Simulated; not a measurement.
Timings for C2H2FI: PBE, CCSD(T) and more

C2H2FI (SMILES C=C(F)I) has 6 atoms, and is taken here as neutral and with spin multiplicity 3, which need not be its ground state. A run at the CCSD(T)/def2-SVP level (78 basis functions) finished in 2.0 min, on 1 thread of an Arm Neoverse V2.

Neighbour distances: C–I 2.08 Å, C–F 1.33 Å, C–C 1.32 Å, C–H 1.08 Å. Single points, computed with an electronic-structure code. Settings: def2-SVP (78 functions); unrestricted; core potential. Hardware for each run: 1 thread of an Arm Neoverse V2.

Method    Energy (hartree)  Correlation energy (hartree)  Wall time  Notes
PBE       −474.42098        –                             21 s
SVWN5     −472.86862        –                             11 s
r²SCAN    −474.65453        –                             46 s
HF        −472.67357        –                             20 s
B3LYP     −474.71619        –                             26 s
HSE06     −474.43910        –                             42 s
ωB97M-V   −474.53321        –                             2.9 min
B2PLYP    −474.17221        –                             31 s       7 frozen orbitals
MP2       −473.19422        −0.52065                      15 s       7 frozen orbitals
RPA@PBE0  −473.40880        −0.76063                      62 s       7 frozen orbitals
CCSD(T)   −473.24478        −0.57121                      2.0 min    7 frozen orbitals

No ratio to PBE is drawn for the higher levels, because of different settings or searches for a lower state. MP2 gives 91 % of the correlation energy of CCSD(T).

The CCSD(T) run was launched with:
    dft run run.yaml --threads 1 --pin off --max-ram 2610MiB --events-out events.jsonl --progress --plain --runs-dir runs

Times are wall-clock times, each measured once on a host shared with other jobs, which makes it rough. The times of the program are those of a development build of December 2026. Unless noted, its times include a search for a lower state from other starts. Results belong to these settings; their convergence is not shown here.
